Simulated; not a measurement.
# Ga47N48H at 3 levels of theory: results, times and hardware

The system is a supercell of composition Ga47N48H with a charge of −1 per cell. A run at the HSE06 level (96 atoms, 1×1×1 shifted k mesh) needed 3.4 min, on one NVIDIA H100 GPU and 4 threads of an AMD EPYC 7R13 (Zen 3), building on an earlier run. Every run below took under five minutes.

Cell: 96 atoms, edges of 11.150, 11.150 and 10.487 Å, angles of 90°, 90° and 120°, 11.76 Å³ per atom. Single points with forces, computed with an electronic-structure code. Settings: a 1×1×1 shifted k mesh; spin-polarised; total moment held. Each run used one NVIDIA H100 GPU and 4 threads of an AMD EPYC 7R13 (Zen 3).

| Method | Basis | Gap (eV) | Largest force (eV/Å) | Net moment (μB) | Wall time | Notes |
| --- | --- | --- | --- | --- | --- | --- |
| PBE | PAW (an earlier set), 420 eV | none | 0.045 | 1.00 | 9.7 s | started from an earlier run |
| r²SCAN | PAW (an earlier set), 500 eV | 0.01 | 0.306 | 1.00 | 13 s |  |
| HSE06 | PAW (an earlier set), 420 eV | 0.45 | 1.148 | 1.00 | 3.4 min | started from an earlier run; also populations, field gradients and analysis of states |

No ratio to PBE is drawn for r²SCAN or HSE06, since the runs differ in settings. HSE06 gives a gap of 0.45 eV where PBE gives none.

Times are wall-clock times, each measured once on a shared host, where other jobs can slow it. Other jobs may have used the GPU too. The program was a development build of December 2026, and later builds may differ in speed. With spin, its times can include a search for a lower state. Gaps lie between the cell's highest filled and lowest empty level on the k mesh. The 1×1×1 mesh is coarse, and a denser one would cost more. The results hold for the settings shown, and need not be converged.
